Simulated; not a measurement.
# How long does MP2 take for CH3ClGa?

CH3ClGa has 6 atoms, and is taken here as neutral and with spin multiplicity 2. A run at the MP2/def2-TZVP level (134 basis functions) needed 7.2 s, on 1 thread of an Arm Neoverse N1.

Neighbour distances: Ga–Cl 2.18 Å, Ga–C 1.93 Å, Ga–H 1.56 Å, C–H 1.10 Å. Single points, run with an electronic-structure code. Settings: def2-TZVP (134 functions); unrestricted. Each run used 1 thread of an Arm Neoverse N1.

| Method | Energy (hartree) | Correlation energy (hartree) | Wall time | Notes |
| --- | --- | --- | --- | --- |
| PBE | −2424.44051 | – | 9.0 s |  |
| HF | −2422.40623 | – | 7.2 s |  |
| B3LYP | −2425.05125 | – | 13 s |  |
| MP2 | −2422.94868 | −0.54242 | 7.2 s | 15 frozen orbitals |

No ratio to PBE is drawn for B3LYP or MP2, since the runs differ in settings.

The MP2 run was launched with `dft run in.yaml --threads 1 --pin off --max-ram 3480MiB --events-out events.jsonl --progress --plain --runs-dir runs`.

Each time is the wall time of a single run on a host shared with other jobs, which makes it rough. The times of the program are those of a development build of December 2026. Unless noted, its times include a search for a lower state from other starts. Results belong to these settings; their convergence is not shown here.
